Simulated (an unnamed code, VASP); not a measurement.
# How long does r²SCAN take for B2SnSe4?

The system is a crystal of composition B2SnSe4. A relaxation of cell and atoms at the r²SCAN+rVV10 level (7 atoms, 6×6×4 k mesh) needed 2.8 min in the unnamed code, on 4 threads of an Arm Neoverse V1.

Starting cell: 7 atoms, space group C2/m, edges of 7.098, 7.098 and 6.176 Å, angles of 97.2°, 97.2° and 29.4°, 21.67 Å³ per atom. Relaxation of cell and atoms, run with the unnamed code. Settings: plane waves to 500 eV with PAW; a 6×6×4 k mesh; no spin polarisation. r²SCAN+rVV10 took 2.8 min on 4 threads of an Arm Neoverse V1. Result: relaxed volume 22.21 Å³/atom, no gap.

The cell is the same as at the start above. Single point with forces and stress, computed with VASP 6.6.1. Settings: plane waves to 500 eV with PAW (B, Se, Sn_d); a 6×6×4 k mesh; no spin polarisation; PBEsol. Result: no gap, pressure 0.2 GPa, largest force 0.050 eV/Å.

The r²SCAN+rVV10 run was launched with `dft run input.yaml --threads 4 --pin off --max-ram 4608MiB --backend cpu --events-out ev --progress --plain --runs-dir out`.

Times are wall-clock times, each measured once on a shared host, where other jobs can slow it. The times of the unnamed code are those of a development build of December 2026. The results hold for the settings shown, and need not be converged.
